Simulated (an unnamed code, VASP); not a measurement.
# LuBi at 2 levels of theory: results, times and hardware

The system is a crystal of composition LuBi. A relaxation at fixed volume at the r²SCAN level (2 atoms, 10×10×10 k mesh) needed 86 s in the unnamed code, on 2 threads of an Arm Neoverse V2.

Starting cell: 2 atoms, space group P-6m2, edges of 4.338, 4.338 and 3.858 Å, angles of 90°, 90° and 120°, 31.44 Å³ per atom. Relaxation at fixed volume, computed with the unnamed code. Settings: plane waves to 500 eV with PAW; a 10×10×10 k mesh; no spin polarisation. r²SCAN took 86 s on 2 threads of an Arm Neoverse V2. Result: no gap.

The cell is the same as at the start above. Single point with forces, stress and fields on a grid, computed with VASP 6.6.1. Settings: plane waves to 600 eV with PAW (Bi_d, Lu); a 6×6×6 k mesh; no spin polarisation; PBE with 1 MPI rank on an Intel Xeon. Result: no gap, pressure 0.1 GPa.

The r²SCAN run was launched with `dft run input.yaml --threads 2 --pin off --max-ram 2662MiB --backend cpu --events-out ev --progress --plain --runs-dir out`.

Times are wall-clock times, each measured once on a host shared with other jobs, which makes it rough. The times of the unnamed code are those of a development build of December 2026. The results hold for the settings shown, and need not be converged.
